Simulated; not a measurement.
# Timings for In3GaN4: PBEsol and r²SCAN

The system is a crystal of composition In3GaN4. A relaxation of the atoms at the r²SCAN level (16 atoms, 6×6×6 k mesh) needed 84 s, on 4 threads of an Intel Xeon Platinum 8488C (Sapphire Rapids). Every run below took under five minutes.

Starting cell: 16 atoms, space group P6_3mc, edges of 6.971, 6.971 and 5.668 Å, angles of 90°, 90° and 120°, 14.91 Å³ per atom. Relaxations of the atoms, run with an electronic-structure code. Settings: a 6×6×6 k mesh; no spin polarisation.

| Method | Basis | Gap (eV) | Wall time | Hardware |
| --- | --- | --- | --- | --- |
| PBEsol | PAW, 420 eV | none | 21 s | 4 threads, AMD EPYC 9R45 (Zen 5) |
| r²SCAN | PAW, 500 eV | 0.28 | 84 s | 4 threads, Intel Xeon Platinum 8488C (Sapphire Rapids) |

No ratio is drawn from the two times, since the runs differ in hardware and settings.

The r²SCAN run was launched with `dft run input.yaml --threads 4 --pin off --max-ram 10240MiB --backend cpu --events-out ev --progress --plain --runs-dir out`.

Each time is the wall time of a single run on a shared host, where other jobs can slow it. The times of the program are those of a development build of December 2026. Gaps are read on the k mesh, which can miss the band edges. Results belong to these settings; their convergence is not shown here.
